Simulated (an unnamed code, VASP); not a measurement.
# What PBE and HSE06 cost for B4Sb3P

The system is a crystal of composition B4Sb3P. A run at the HSE06 level (8 atoms, 4×2×4 k mesh) finished in 92 s in the unnamed code, on 4 threads of an Arm Neoverse V2.

Cell: 8 atoms, space group Pmm2, edges of 3.582, 7.181 and 5.070 Å, angles of 90°, 16.31 Å³ per atom. Single points with forces, stress and bands on a path, run with the unnamed code. Settings: no spin polarisation. Hardware for each run: 4 threads of an Arm Neoverse V2.
- PBE (plane waves to 420 eV with PAW; 8×4×6 mesh; also fields on a grid): 18 s; gap 0.52 eV, pressure 1.3 GPa, largest force 0.100 eV/Å
- r²SCAN (plane waves to 500 eV with PAW; 8×4×6 mesh): 23 s; gap 0.62 eV, pressure 0.0 GPa, largest force 0.008 eV/Å
- HSE06 (plane waves to 420 eV with PAW; 4×2×4 mesh; also fields on a grid): 92 s; gap 1.09 eV, pressure −1.4 GPa, largest force 0.064 eV/Å
- PBE0 (plane waves to 420 eV with PAW; 4×2×4 mesh): 94 s; gap 1.78 eV, pressure −1.5 GPa, largest force 0.072 eV/Å

No ratio to PBE is drawn for r²SCAN, HSE06 or PBE0, since the runs differ in settings.

Starting cell: 8 atoms, space group Pmm2, edges of 3.596, 7.210 and 5.090 Å, angles of 90°, 16.50 Å³ per atom. Relaxation of cell and atoms, computed with VASP 6.6.1. Settings: plane waves to 550 eV with PAW (B, P, Sb); a 6×4×4 k mesh; no spin polarisation; r²SCAN. Result: relaxed volume 16.35 Å³/atom, gap 0.64 eV.

The HSE06 run was launched with `dft run input.yaml --threads 4 --pin off --max-ram 6451MiB --backend cpu --events-out ev --progress --plain --runs-dir out`.

Each time is the wall time of a single run on a shared host, where other jobs can slow it. The times of the unnamed code are those of a development build of December 2026. Gaps are read on the k mesh, which can miss the band edges. Results belong to these settings; their convergence is not shown here.
